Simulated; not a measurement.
InSi2H5: results and run times by method

InSi2H5 (SMILES [SiH][InH][SiH3]) has 8 atoms, and is taken here as neutral and with spin multiplicity 1. A run at the r²SCAN-D4/def2-SVP level (87 basis functions) finished in 0.78 s, on 2 threads of an Intel Xeon 6975P-C (Granite Rapids). Every run below took under ten seconds.

Neighbour distances: In–Si 2.61 to 2.70 Å, In–H 1.95 Å, Si–H 1.48 to 1.52 Å. Single points, computed with an electronic-structure code. Each run used 2 threads of an Intel Xeon 6975P-C (Granite Rapids).

Method     Basis                    Energy (hartree)  HOMO–LUMO gap (eV)  Wall time  Notes
r²SCAN-D4  def2-SVP (87 functions)  −771.85601        1.96                0.78 s     no search from other starts; core potential
HF         STO-3G (50 functions)    −6256.87643       –                   0.24 s

No cost ratio is given, since the runs differ in settings.

The r²SCAN-D4/def2-SVP run was launched with:
    dft run input.yaml --threads 2 --pin off --max-ram 4350MiB --events-out events.jsonl --progress --plain --runs-dir runs

Times are wall-clock times, each measured once on a host shared with other jobs, which makes it rough. The program was a development build of December 2026, and later builds may differ in speed. Unless noted, its times include a search for a lower state from other starts. The results hold for the settings shown, and need not be converged.
